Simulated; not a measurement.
# Timings for CH4AlBSi: HF and r²SCAN

CH4AlBSi has 8 atoms, and is taken here as neutral and with spin multiplicity 1. A run at the r²SCAN-D4/def2-SVP level (84 basis functions) finished in 1.6 s, on 2 threads of an Arm Neoverse V1. Every run below took under ten seconds.

Neighbour distances include: Al–Si 2.54 Å, Si–C 1.78 Å, Al–C 2.30 Å, B–C 1.37 Å. Single points, computed with an electronic-structure code. Each run used 2 threads of an Arm Neoverse V1.

| Method | Basis | Energy (hartree) | Wall time | Notes |
| --- | --- | --- | --- | --- |
| r²SCAN-D4 | def2-SVP (84 functions) | −596.84040 | 1.6 s | no search from other starts |
| HF | STO-3G (32 functions) | −588.53035 | 0.12 s |  |

No ratio is drawn from the two times, since the runs differ in settings.

The r²SCAN-D4/def2-SVP run was launched with `dft run input.yaml --threads 2 --pin off --max-ram 4350MiB --events-out events.jsonl --progress --plain --runs-dir runs`.

Times are wall-clock times, each measured once on a shared host, where other jobs can slow it. The times of the program are those of a development build of December 2026. Unless noted, its times include a search for a lower state from other starts. The results hold for the settings shown, and need not be converged.
